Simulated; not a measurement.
# BGePH: results and run times by method

BGePH has 4 atoms, and is taken here with a charge of +1 and with spin multiplicity 1. A run at the CCSDT(Q)/cc-pVTZ level (121 basis functions) finished in 37 s, on one NVIDIA H100 GPU and 2 threads of an AMD EPYC 7R13 (Zen 3).

Neighbour distances: Ge–P 2.04 Å, B–Ge 1.91 Å, B–H 1.18 Å. Single points, run with an electronic-structure code.

| Method | Basis | Energy (hartree) | Correlation energy (hartree) | Wall time | Hardware | Notes |
| --- | --- | --- | --- | --- | --- | --- |
| PBE | cc-pVDZ (64 functions) | −2442.84701 | – | 11 s | 1 thread, Arm Neoverse V1 | unrestricted |
| r²SCAN | cc-pVDZ (64 functions) | −2443.29803 | – | 42 s | 1 thread, Arm Neoverse V1 | unrestricted |
| HF | cc-pVDZ (64 functions) | −2440.96682 | – | 13 s | 1 thread, Arm Neoverse V1 | unrestricted |
| B3LYP | cc-pVDZ (64 functions) | −2443.41820 | – | 15 s | 1 thread, Arm Neoverse V1 | unrestricted |
| PBE0 | cc-pVDZ (64 functions) | −2442.92200 | – | 19 s | 1 thread, Arm Neoverse V1 | unrestricted |
| ωB97M-V | cc-pVDZ (64 functions) | −2443.19573 | – | 84 s | 1 thread, Arm Neoverse V1 | unrestricted |
| B2PLYP | cc-pVDZ (64 functions) | −2442.77015 | – | 29 s | 1 thread, Arm Neoverse V1 | 20 frozen orbitals; unrestricted |
| MP2 | cc-pVDZ (64 functions) | −2441.18336 | −0.21654 | 11 s | 1 thread, Arm Neoverse V1 | 15 frozen orbitals; unrestricted |
| RPA@PBE | cc-pVDZ (64 functions) | −2441.35727 | −0.47616 | 19 s | 1 thread, Arm Neoverse V1 | 20 frozen orbitals; unrestricted |
| MRCISD+Q(8,8) | cc-pVDZ (64 functions) | −2441.24214 | – | 37 s | 1 thread, Arm Neoverse V1 | frozen core |
| CCSD(T) | cc-pVDZ (64 functions) | −2441.24057 | −0.32722 | 17 s | 1 thread, Arm Neoverse V1 | 20 frozen orbitals |
| CCSDT(Q) | cc-pVDZ (64 functions) | −2441.24767 | −0.33432 | 56 s | 1 thread, Arm Neoverse V1 | 20 frozen orbitals |
| CCSDT(Q) | cc-pVTZ (121 functions) | −2441.39053 | −0.39008 | 37 s | 1 × NVIDIA H100 + 2 threads, AMD EPYC 7R13 (Zen 3) | 20 frozen orbitals |

With matching settings and hardware, CCSD(T)/cc-pVDZ took about 0.45 times as long as MRCISD+Q(8,8)/cc-pVDZ, and CCSDT(Q)/cc-pVDZ about 1.5 times. A ratio under one can come from fewer iterations or a quieter host. No ratio to MRCISD+Q(8,8)/cc-pVDZ is drawn for CCSDT(Q)/cc-pVTZ, since the runs differ in hardware and settings. ⟨S²⟩ of the unrestricted determinant reaches 1.55, against 0.00 for a pure spin state. CCSDT(Q)/cc-pVDZ lies 7.10 millihartree below CCSD(T)/cc-pVDZ. The T1 diagnostic reaches 0.083, so coupled cluster is less dependable here than usual.

The CCSDT(Q)/cc-pVTZ run was launched with `dft run in.yaml --threads 2 --pin off --events-out ev --progress --plain --max-ram 24576MiB --backend cuda --devices 0, --max-vram 18GiB`.

Each time is the wall time of a single run on a host shared with other jobs, which makes it rough. Other jobs may have used the GPU too. The times of the program are those of a development build of December 2026. Unless noted, its times include a search for a lower state from other starts. Results belong to these settings; their convergence is not shown here.
